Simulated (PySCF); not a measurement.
# What OPBE and PBE0 cost for C5H8O

C5H8O (SMILES CC1=COCC1) has 14 atoms, and is taken here as neutral and with spin multiplicity 1. A TDDFT calculation at the PBE0/def2-SVPD level (187 basis functions) needed 23 s in PySCF, on 1 thread of an Arm Neoverse V1. Every run below took under a minute.

Neighbour distances: C–O 1.37 to 1.43 Å, C–C 1.33 to 1.54 Å, C–H 1.07 to 1.09 Å. TDDFT calculations with polarisability, computed with PySCF 2.14.0 (with in-house routines). Settings: density fitting. Hardware for each run: 1 thread of an Arm Neoverse V1.

| Method | Basis | Lowest singlet excitation (eV) | HOMO–LUMO gap (eV) | Wall time | Notes |
| --- | --- | --- | --- | --- | --- |
| OPBE | 6-311+G(2d,p) (210 functions) | 4.38 | 4.38 | 33 s | 3 singlets and 5 triplets |
| PBE0 | def2-SVPD (187 functions) | 5.44 | 6.59 | 23 s | 6 singlets and 2 triplets; also fields on a grid |

No cost ratio is given, since the runs differ in settings.

Each time is the wall time of a single run on a host shared with other jobs, which makes it rough. Results belong to these settings; their convergence is not shown here.
